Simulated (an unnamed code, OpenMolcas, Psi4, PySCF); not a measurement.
# InH3: results and run times by method

InH3 has 4 atoms, and is taken here with a charge of +1 and with spin multiplicity 2. A run at the full CI/STO-3G level (30 basis functions) took 5.7 s in the unnamed code, on 1 thread of an Arm Neoverse V1.

Neighbour distances: In–H 1.72 Å. Single points, computed with the unnamed code. Settings: unrestricted.

| Method | Basis | Energy (hartree) | Correlation energy (hartree) | Wall time | Hardware | Notes |
| --- | --- | --- | --- | --- | --- | --- |
| PBE | def2-TZVP (68 functions) | −191.50101 | – | 14 s | 1 thread, Arm Neoverse V2 | core potential |
| SVWN5 | def2-TZVP (68 functions) | −191.15436 | – | 6.9 s | 1 thread, Arm Neoverse V2 | core potential |
| r²SCAN | def2-TZVP (68 functions) | −191.57386 | – | 43 s | 1 thread, Arm Neoverse V2 | core potential |
| HF | def2-TZVP (68 functions) | −190.54782 | – | 6.6 s | 1 thread, Arm Neoverse V2 | core potential |
| B3LYP | def2-TZVP (68 functions) | −191.57659 | – | 32 s | 1 thread, Arm Neoverse V2 | core potential |
| HSE06 | def2-TZVP (68 functions) | −191.49707 | – | 28 s | 1 thread, Arm Neoverse V2 | core potential |
| PBE0 | def2-TZVP (68 functions) | −191.49868 | – | 26 s | 1 thread, Arm Neoverse V2 | core potential |
| PBE-QIDH | def2-TZVP (68 functions) | −191.28339 | – | 24 s | 1 thread, Arm Neoverse V2 | 4 frozen orbitals; core potential |
| MP2 | def2-TZVP (68 functions) | −190.81663 | −0.26881 | 4.8 s | 1 thread, Arm Neoverse V2 | 4 frozen orbitals; core potential |
| RPA@PBE0 | def2-TZVP (68 functions) | −190.92572 | −0.39542 | 28 s | 1 thread, Arm Neoverse V2 | 4 frozen orbitals; core potential |
| CCSD(T) | def2-TZVP (68 functions) | −190.83843 | −0.29060 | 20 s | 1 thread, Arm Neoverse V2 | 4 frozen orbitals; core potential |
| CCSDT | STO-3G (30 functions) | −5684.34465 | −0.05450 | 2.1 s | 1 thread, Arm Neoverse V1 | 18 frozen orbitals |
| CCSDT(Q) | STO-3G (30 functions) | −5684.34467 | −0.05452 | 2.5 s | 1 thread, Arm Neoverse V1 | 18 frozen orbitals |
| CCSDTQ | STO-3G (30 functions) | −5684.34467 | −0.05452 | 53 s | 1 thread, Arm Neoverse V1 | 18 frozen orbitals |
| full CI | STO-3G (30 functions) | −5684.34467 | – | 5.7 s | 1 thread, Arm Neoverse V1 | 18 frozen orbitals |

No ratio to PBE/def2-TZVP is drawn for the higher levels, because of different hardware or settings or searches for a lower state. MP2/def2-TZVP gives 92 % of the correlation energy of CCSD(T)/def2-TZVP.

The geometry is the same as above. Single points, computed with PySCF 2.14.0. Settings: LANL2DZ (14 functions); unrestricted; core potential. Each one ran with 1 thread of an Intel Xeon Platinum 8259CL (Cascade Lake).

| Method | Energy (hartree) | Correlation energy (hartree) |
| --- | --- | --- |
| r²SCAN | −3.22087 | – |
| B3LYP | −3.23341 | – |
| B2PLYP | −3.18612 | – |
| MP2 | −3.13296 | −0.02953 |
| CISD | −3.15333 | −0.04990 |
| CCSD(T) | −3.15542 | −0.05199 |
| CCSDT | −3.15599 | −0.05256 |

The geometry is the same as above. Single points, computed with OpenMolcas 26.06. Settings: def2-TZVP (68 functions); core potential. Hardware for each run: 1 thread of an AMD EPYC 7R43 (Zen 3).

| Method | Energy (hartree) | Notes |
| --- | --- | --- |
| PBE | −191.50101 | unrestricted |
| r²SCAN | −191.57376 | unrestricted |
| HF | −190.54782 | unrestricted |
| PBE0 | −191.49868 | unrestricted |
| CCSD(T) | −190.83828 | 4 frozen orbitals; restricted open-shell |

The geometry is the same as above. Single points, run with Psi4 1.11. Settings: def2-TZVP (68 functions); unrestricted; core potential. Each one ran with 1 thread of an AMD EPYC 7R43 (Zen 3).

| Method | Energy (hartree) | Correlation energy (hartree) | Notes |
| --- | --- | --- | --- |
| ωB97X-V | −191.47460 | – |  |
| DSD-PBEP86 | −191.12261 | – | 4 frozen orbitals; density fitting for correlation |
| MP3 | −190.81898 | −0.27116 | 4 frozen orbitals |

No ratio to ωB97X-V is drawn for DSD-PBEP86 or MP3, since the runs differ in settings.

The full CI/STO-3G run was launched with `dft run in.yaml --threads 1 --pin off --max-ram 2610MiB --events-out events.jsonl --progress --plain --runs-dir runs`.

Times are wall-clock times, each measured once on a host shared with other jobs, which makes it rough. The unnamed code was a development build of December 2026, and later builds may differ in speed. Unless noted, its times include a search for a lower state from other starts. The results hold for the settings shown, and need not be converged.
